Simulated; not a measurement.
# The cost of calculations on Zn2OF2

Zn2OF2 has 5 atoms, and is taken here as neutral and with spin multiplicity 1. A run at the CCSD(T)/def2-SVP level (104 basis functions) needed 7.0 s, on 4 threads of an Arm Neoverse V2, building on an earlier run.

Neighbour distances: Zn–Zn 2.34 Å, Zn–F 1.75 Å, Zn–O 1.86 Å, O–F 1.45 Å. Single points, computed with an electronic-structure code. Settings: no search from other starts; started from an earlier run. Hardware for each run: 4 threads of an Arm Neoverse V2.

| Method | Basis | Energy (hartree) | Correlation energy (hartree) | HOMO–LUMO gap (eV) | Dipole (D) | Wall time | Notes |
| --- | --- | --- | --- | --- | --- | --- | --- |
| PBE-D4 | def2-TZVP (189 functions) | −3832.98859 | – | 3.38 | 0.61 | 2.0 s | also forces |
| B97M-V | def2-TZVP (189 functions) | −3832.96048 | – | 4.14 | – | 7.0 s |  |
| r²SCAN-D4 | def2-TZVP (189 functions) | −3833.62819 | – | 4.04 | – | 3.6 s |  |
| PBE0-D4 | def2-TZVP (189 functions) | −3833.00340 | – | 6.17 | – | 3.2 s |  |
| ωB97M-V | def2-TZVP (189 functions) | −3833.51432 | – | 10.15 | – | 9.0 s |  |
| CCSD(T) | def2-SVP (104 functions) | −3829.70216 | −1.14809 | – | – | 7.0 s | 21 frozen orbitals |

No ratio to PBE-D4/def2-TZVP is drawn for the higher levels, since the runs differ in settings.

The CCSD(T)/def2-SVP run was launched with `dft run in.yaml --threads 4 --pin off --events-out ev --progress --plain --max-ram 3916MiB`.

Each time is the wall time of a single run on a shared host, where other jobs can slow it. The program was a development build of December 2026, and later builds may differ in speed. The results hold for the settings shown, and need not be converged.
